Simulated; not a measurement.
How long does CCSD(T) take for C3H8S2Si?

C3H8S2Si (SMILES CC1CS[SiH2]S1) has 14 atoms, and is taken here as neutral and with spin multiplicity 1. A run at the CCSD(T)/def2-SVP level (136 basis functions) took 17 s, on 4 threads of an Arm Neoverse V1.

Neighbour distances include: Si–S 2.15 Å, C–S 1.83 to 1.85 Å, C–C 1.52 Å, Si–H 1.49 Å. Single points, run with an electronic-structure code. Each run used 4 threads of an Arm Neoverse V1.

Method   Basis                       Energy (hartree)  Correlation energy (hartree)  Wall time  Notes
MP2      def2-TZVPP (331 functions)  −1203.37782       −0.99024                      9.3 s      18 frozen orbitals
CCSD(T)  def2-SVP (136 functions)    −1202.76331       −0.88461                      17 s       18 frozen orbitals

No cost ratio is given, since the runs differ in settings.

Another geometry was used too. Neighbour distances include: Si–S 2.14 Å, C–S 1.83 to 1.85 Å, C–C 1.51 to 1.52 Å, Si–H 1.45 Å. Single point, computed with an electronic-structure code. Settings: def2-SVP (136 functions); no search from other starts. r²SCAN-D4 took 2.3 s on 4 threads of an Arm Neoverse V1. Result: energy −1204.48745 hartree.

The CCSD(T)/def2-SVP run was launched with:
    dft run input.yaml --threads 4 --pin off --max-ram 7830MiB --events-out events.jsonl --progress --plain --runs-dir runs

Times are wall-clock times, each measured once on a host shared with other jobs, which makes it rough. The times of the program are those of a development build of December 2026. Unless noted, its times include a search for a lower state from other starts. The results hold for the settings shown, and need not be converged.
